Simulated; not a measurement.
# Be4Te4 at 12 levels of theory: results, times and hardware

Be4Te4 has 8 atoms, and is taken here as neutral and with spin multiplicity 1. A run at the CCSD(T)/def2-SVP level (140 basis functions) took 60 s, on 4 threads of an Arm Neoverse V2, building on an earlier run.

Neighbour distances: Be–Te 2.24 Å. Single points, run with an electronic-structure code. Settings: no search from other starts. Each run used 4 threads of an Arm Neoverse V1.

| Method | Basis | Energy (hartree) | Correlation energy (hartree) | HOMO–LUMO gap (eV) | Wall time | Notes |
| --- | --- | --- | --- | --- | --- | --- |
| PBE-D4 | def2-TZVP (276 functions) | −1131.25915 | – | 2.67 | 7.0 s | core potential; started from an earlier run; also forces |
| revPBE-D4 | def2-TZVP (276 functions) | −1131.58717 | – | 2.69 | 4.8 s | core potential; started from an earlier run |
| r²SCAN-D4 | def2-TZVP (276 functions) | −1131.78873 | – | 3.07 | 13 s | core potential; started from an earlier run |
| HF | STO-3G (128 functions) | −26246.79425 | – | 9.51 | 3.3 s |  |
| B3LYP-D4 | def2-TZVP (276 functions) | −1131.78798 | – | 3.94 | 11 s | core potential; started from an earlier run |
| HSE06-D4 | def2-TZVP (276 functions) | −1131.34739 | – | 3.47 | 11 s | core potential; started from an earlier run |
| PBE0-D4 | def2-TZVP (276 functions) | −1131.35920 | – | 4.20 | 10 s | core potential; started from an earlier run |
| MP2 | def2-TZVP (276 functions) | −1128.98675 | −2.10545 | – | 14 s | 16 frozen orbitals; core potential; started from an earlier run |
| RPA@PBE | def2-TZVP (276 functions) | −1129.59008 | −2.78060 | – | 22 s | 16 frozen orbitals; core potential; started from an earlier run |

No ratio to PBE-D4/def2-TZVP is drawn for the higher levels, since the runs differ in settings.

Neighbour distances: Be–Te 2.24 Å. Single points, run with an electronic-structure code. Settings: no search from other starts; core potential; started from an earlier run. Each run used 4 threads of an Arm Neoverse V2.

| Method | Basis | Energy (hartree) | Correlation energy (hartree) | HOMO–LUMO gap (eV) | Wall time | Notes |
| --- | --- | --- | --- | --- | --- | --- |
| LDA | def2-TZVP (276 functions) | −1129.04949 | – | 2.72 | 2.1 s |  |
| PBE-QIDH | def2-TZVP (276 functions) | −1130.71231 | – | – | 15 s | 16 frozen orbitals |
| CCSD(T) | def2-SVP (140 functions) | −1127.40206 | −0.62282 | – | 60 s | 16 frozen orbitals |

No ratio to LDA/def2-TZVP is drawn for PBE-QIDH/def2-TZVP or CCSD(T)/def2-SVP, because of different settings or a start from an earlier run.

The CCSD(T)/def2-SVP run was launched with `dft run in.yaml --threads 4 --pin off --events-out ev --progress --plain --max-ram 8704MiB`.

Each time is the wall time of a single run on a shared host, where other jobs can slow it. The times of the program are those of a development build of December 2026. The results hold for the settings shown, and need not be converged.
